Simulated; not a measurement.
# Timings for CH7AlSiTe: HF and r²SCAN

CH7AlSiTe (SMILES C[Te+2]#[Al-2].[SiH4]) has 11 atoms, and is taken here as neutral and with spin multiplicity 1. A run at the r²SCAN-D4/def2-SVP level (111 basis functions) took 1.8 s, on 2 threads of an Arm Neoverse V2. Every run below took under ten seconds.

Neighbour distances: Al–Te 2.57 Å, C–Te 2.16 Å, Si–H 1.46 Å, C–H 1.08 to 1.10 Å. No bond of normal length joins CH3AlTe and SiH4, which come within 2.81 Å. Single points, computed with an electronic-structure code. Each run used 2 threads of an Arm Neoverse V2.

| Method | Basis | Energy (hartree) | Wall time | Notes |
| --- | --- | --- | --- | --- |
| r²SCAN-D4 | def2-SVP (111 functions) | −842.05209 | 1.8 s | no search from other starts; core potential |
| HF | STO-3G (57 functions) | −7113.21729 | 0.38 s |  |

No ratio is drawn from the two times, since the runs differ in settings.

The r²SCAN-D4/def2-SVP run was launched with `dft run input.yaml --threads 2 --pin off --max-ram 4350MiB --events-out events.jsonl --progress --plain --runs-dir runs`.

Each time is the wall time of a single run on a host shared with other jobs, which makes it rough. The program was a development build of December 2026, and later builds may differ in speed. Unless noted, its times include a search for a lower state from other starts. Results belong to these settings; their convergence is not shown here.
